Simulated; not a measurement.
# How long does r²SCAN take for YHSe?

The system is a crystal of composition YHSe. A relaxation of cell and atoms at the r²SCAN+rVV10 level (6 atoms, 6×6×6 k mesh) took 94 s, on 2 threads of an Arm Neoverse V2. Every run below took under five minutes.

Starting cell: 6 atoms, space group R-3m, edges of 9.389 Å, angles of 25°, 21.65 Å³ per atom. Relaxation of cell and atoms, run with an electronic-structure code. Settings: plane waves to 500 eV with PAW; a 6×6×6 k mesh; no spin polarisation. r²SCAN+rVV10 took 94 s on 2 threads of an Arm Neoverse V2. Result: relaxed volume 22.06 Å³/atom, gap 1.12 eV.

Starting cell: 6 atoms, space group P1, edges of 9.260, 9.221 and 9.251 Å, angles of 25.5°, 24.8° and 25.3°, 21.05 Å³ per atom. Relaxation of cell and atoms, computed with an electronic-structure code. Settings: plane waves to 420 eV with PAW; a 6×6×6 k mesh; no spin polarisation. PBEsol took 2.0 min on 2 threads of an Arm Neoverse V2. Result: relaxed volume 21.68 Å³/atom, gap 0.64 eV.

The r²SCAN+rVV10 run was launched with `dft run input.yaml --threads 2 --pin off --max-ram 2211MiB --backend cpu --events-out ev --progress --plain --runs-dir out`.

Times are wall-clock times, each measured once on a shared host, where other jobs can slow it. The program was a development build of December 2026, and later builds may differ in speed. Gaps are read on the k mesh, which can miss the band edges. The results hold for the settings shown, and need not be converged.
